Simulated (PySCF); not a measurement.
# What PBE and B3LYP cost for CH7BClPSi

CH7BClPSi (SMILES CB(Cl)P[SiH3]) has 12 atoms, and is taken here as neutral and with spin multiplicity 1. An NMR calculation at the B3LYP/pcSseg-2 level (299 basis functions) took 64 s in PySCF, on 1 thread of an Intel Xeon Platinum 8259CL (Cascade Lake). Every run below took under five minutes.

Neighbour distances include: Si–P 2.25 Å, B–Cl 1.77 Å, B–P 1.90 Å, B–C 1.56 Å. NMR calculations, run with PySCF 2.14.0 (with in-house routines). Settings: pcSseg-2 (299 functions); density fitting. Hardware for each run: 1 thread of an Intel Xeon Platinum 8259CL (Cascade Lake).
- B97-D: 80 s; mean C shielding 161.4 ppm, mean H shielding 28.67 ppm, HOMO–LUMO gap 4.13 eV
- PBE: 81 s; mean C shielding 160.0 ppm, mean H shielding 28.34 ppm, HOMO–LUMO gap 3.99 eV
- B3LYP: 64 s; mean C shielding 161.2 ppm, mean H shielding 28.69 ppm, HOMO–LUMO gap 5.57 eV
- LC-ωPBE: 1.7 min; mean C shielding 170.2 ppm, mean H shielding 28.66 ppm, HOMO–LUMO gap 10.67 eV
- PBE0: 65 s; mean C shielding 165.5 ppm, mean H shielding 28.50 ppm, HOMO–LUMO gap 5.95 eV

With matching settings and hardware, PBE0 took about 0.81 times as long as PBE. A ratio under one can come from fewer iterations or a quieter host.

Times are wall-clock times, each measured once on a host shared with other jobs, which makes it rough. Results belong to these settings; their convergence is not shown here.
